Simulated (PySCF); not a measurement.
How long does PBE0 take for C6H11B?

C6H11B (SMILES BC1CC1C1CC1) has 18 atoms, and is taken here as neutral and with spin multiplicity 1. An NMR calculation at the PBE0/pcSseg-1 level (174 basis functions) needed 36 s in PySCF, on 1 thread of an Intel Xeon at 2.6 GHz. Every run below took under a minute.

Neighbour distances: C–C 1.48 to 1.54 Å, B–C 1.53 Å, C–H 1.08 to 1.09 Å, B–H 1.17 Å. NMR calculations, run with PySCF 2.14.0 (with in-house routines). Settings: density fitting. Each one ran with 1 thread of an Intel Xeon at 2.6 GHz.

Method  Basis                        Mean C shielding (ppm)  Mean H shielding (ppm)  HOMO–LUMO gap (eV)  Wall time  Notes
revPBE  aug-cc-pVDZ (260 functions)  172.0                   29.73                   3.99                44 s       continuum solvent, water; also field gradients and a triplet excitation
PBE0    pcSseg-1 (174 functions)     166.8                   29.83                   6.34                36 s       also field gradients and fields on a grid
ωB97X   pcSseg-1 (174 functions)     171.9                   30.03                   10.86               31 s

No ratio to revPBE/aug-cc-pVDZ is drawn for PBE0/pcSseg-1 or ωB97X/pcSseg-1, since the runs differ in settings.

Each time is the wall time of a single run on a shared host, where other jobs can slow it. Results belong to these settings; their convergence is not shown here.
